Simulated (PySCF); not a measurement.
# How long does X3LYP take for CH6InN?

CH6InN (SMILES C[NH][InH2]) has 9 atoms, and is taken here as neutral and with spin multiplicity 1. A run at the X3LYP/ccECP-aug-cc-pVDZ level (120 basis functions) finished in 26 s in PySCF, on 1 thread of an Intel Xeon at 2.5 GHz (Skylake/Cascade Lake). Every run below took under a minute.

Neighbour distances include: In–N 2.03 Å, C–N 1.45 Å, In–H 1.72 Å, N–H 1.01 Å. The geometry need not be a minimum. Single points, run with PySCF 2.14.0. Each run used 1 thread of an Intel Xeon at 2.5 GHz (Skylake/Cascade Lake).
- B97-1 (STO-6G, 43 functions): 17 s; energy −5810.68725 hartree, HOMO–LUMO gap 5.58 eV, dipole 1.22 D
- X3LYP (ccECP-aug-cc-pVDZ, 120 functions; density fitting; core potential): 26 s; energy −21.08344 hartree, HOMO–LUMO gap 4.87 eV, dipole 1.00 D

No ratio is drawn from the two times, since the runs differ in settings.

The X3LYP/ccECP-aug-cc-pVDZ run was launched with `OMP_NUM_THREADS=1 python run.py`.

Times are wall-clock times, each measured once on a host shared with other jobs, which makes it rough. The results hold for the settings shown, and need not be converged.
